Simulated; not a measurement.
# CrSi47C48 at 2 levels of theory: results, times and hardware

The system is a supercell of composition CrSi47C48. A run at the HSE06 level (96 atoms, 1×1×1 shifted k mesh) took 2.3 min, on one NVIDIA H100 GPU and 2 threads of an AMD EPYC 7R13 (Zen 3).

Cell: 96 atoms, edges of 9.234, 10.663 and 10.076 Å, angles of 90°, 10.33 Å³ per atom. Single point with forces, populations and analysis of states, run with an electronic-structure code. Settings: plane waves to 420 eV with PAW; a 1×1×1 shifted k mesh; spin-polarised; symmetry off. HSE06 took 2.3 min on one NVIDIA H100 GPU and 2 threads of an AMD EPYC 7R13 (Zen 3). Result: largest force 0.244 eV/Å.

At one k point in this cell, the results of HSE06 may be off.

Starting cell: 96 atoms, edges of 9.234, 10.663 and 10.076 Å, angles of 90°, 10.33 Å³ per atom. Its atoms' positions may differ from those above. Relaxation of the atoms, run with an electronic-structure code. Further output: populations. Settings: plane waves to 420 eV with PAW; a 1×1×1 shifted k mesh; spin-polarised; symmetry off. PBEsol took 41 s on one NVIDIA H100 GPU and 2 threads of an AMD EPYC 7R13 (Zen 3). Result: gap 1.39 eV, net moment 2.00 μB.

The HSE06 run was launched with `dft run in.yaml --threads 2 --pin off --max-ram 30400MiB --runs-dir r --events-out ev --progress --plain --backend cuda --devices 0, --max-vram 18GiB`.

Each time is the wall time of a single run on a host shared with other jobs, which makes it rough. Other jobs may have used the GPU too. The program was a development build of December 2026, and later builds may differ in speed. With spin, its times can include a search for a lower state. Gaps lie between the cell's highest filled and lowest empty level on the k mesh. The results hold for the settings shown, and need not be converged.
